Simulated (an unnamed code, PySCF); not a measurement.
# The cost of calculations on C5H7NSe

C5H7NSe (SMILES CCc1cn[se]c1) has 14 atoms, and is taken here as neutral and with spin multiplicity 1. A run at the CCSD(T)/def2-SVP level (151 basis functions) finished in 53 s in the unnamed code, on 4 threads of an Arm Neoverse V1.

Neighbour distances include: N–Se 1.78 Å, C–Se 1.85 Å, C–N 1.30 Å, C–C 1.37 to 1.53 Å. TDDFT calculations with polarisability, computed with PySCF 2.14.0 (with in-house routines). Settings: density fitting. Each run used 1 thread of an Arm Neoverse V2.
- KT3 (6-31G, 95 functions; 3 singlets and 5 triplets; Tamm–Dancoff): lowest singlet excitation 5.05 eV, HOMO–LUMO gap 4.46 eV
- PBE0 (def2-SVPD, 217 functions; 6 singlets and 2 triplets): lowest singlet excitation 5.13 eV, HOMO–LUMO gap 5.95 eV

Another geometry was used too. Neighbour distances include: N–Se 1.83 Å, C–Se 1.87 Å, C–N 1.31 Å, C–C 1.37 to 1.53 Å. Single points, run with the unnamed code. Each run used 4 threads of an Arm Neoverse V1.
- MP2 (def2-TZVPP, 332 functions; 15 frozen orbitals): 13 s; energy −2649.06751 hartree, correlation energy −1.30151 hartree
- CCSD(T) (def2-SVP, 151 functions; 15 frozen orbitals): 53 s; energy −2648.35495 hartree, correlation energy −1.16737 hartree

No ratio is drawn from the two times, since the runs differ in settings.

Neighbour distances include: N–Se 1.78 Å, C–Se 1.85 Å, C–N 1.30 Å, C–C 1.37 to 1.53 Å. Single point, computed with the unnamed code. Settings: def2-SVP (151 functions); no search from other starts. r²SCAN-D4 took 2.5 s on 4 threads of an Arm Neoverse V1. Result: energy −2650.40153 hartree.

The CCSD(T)/def2-SVP run was launched with `dft run input.yaml --threads 4 --pin off --max-ram 7830MiB --events-out events.jsonl --progress --plain --runs-dir runs`.

Times are wall-clock times, each measured once on a shared host, where other jobs can slow it. The unnamed code was a development build of December 2026, and later builds may differ in speed. Unless noted, its times include a search for a lower state from other starts. The results hold for the settings shown, and need not be converged.
